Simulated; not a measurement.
What HF and r²SCAN cost for C5H7FS

C5H7FS (SMILES FCC1C=CSC1) has 14 atoms, and is taken here as neutral and with spin multiplicity 1. A run at the r²SCAN-D4/def2-SVP level (137 basis functions) took 2.0 s, on 4 threads of an Arm Neoverse V1. Every run below took under ten seconds.

Neighbour distances: C–S 1.74 to 1.83 Å, C–F 1.37 Å, C–C 1.33 to 1.53 Å, C–H 1.07 to 1.10 Å. Single points, computed with an electronic-structure code. Each one ran with 4 threads of an Arm Neoverse V1.

Method     Basis                     Energy (hartree)  Wall time  Notes
r²SCAN-D4  def2-SVP (137 functions)  −692.22146        2.0 s      no search from other starts
HF         STO-3G (46 functions)     −682.30400        0.18 s

No ratio is drawn from the two times, since the runs differ in settings.

The r²SCAN-D4/def2-SVP run was launched with:
    dft run input.yaml --threads 4 --pin off --max-ram 7830MiB --events-out events.jsonl --progress --plain --runs-dir runs

Each time is the wall time of a single run on a host shared with other jobs, which makes it rough. The times of the program are those of a development build of December 2026. Unless noted, its times include a search for a lower state from other starts. Results belong to these settings; their convergence is not shown here.
